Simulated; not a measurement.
# The cost of calculations on C15H9O

C15H9O (SMILES c1cc2ccc3c[o+]cc4ccc(c1)c2c34) has 25 atoms, and is taken here with a charge of +1 and with spin multiplicity 3, which need not be its ground state. A run at the PBE0-D4/def2-SVP level (269 basis functions) took 13 s, on 4 threads of an Intel Xeon 6975P-C (Granite Rapids).

Neighbour distances: C–O 1.33 Å, C–C 1.38 to 1.44 Å, C–H 1.10 Å. Single points, run with an electronic-structure code. Settings: def2-SVP (269 functions); unrestricted; no search from other starts. Each run used 4 threads of an Intel Xeon 6975P-C (Granite Rapids).
- PBE-D4 (started from an earlier run): 6.0 s; energy −650.72276 hartree
- PBE0-D4: 13 s; energy −650.76015 hartree

No ratio is drawn from the two times, since the runs differ in settings.

The PBE0-D4 run was launched with `dft run in.yaml --threads 4 --pin off --events-out ev --progress --plain --max-ram 6963MiB`.

Times are wall-clock times, each measured once on a shared host, where other jobs can slow it. The times of the program are those of a development build of December 2026. The results hold for the settings shown, and need not be converged.
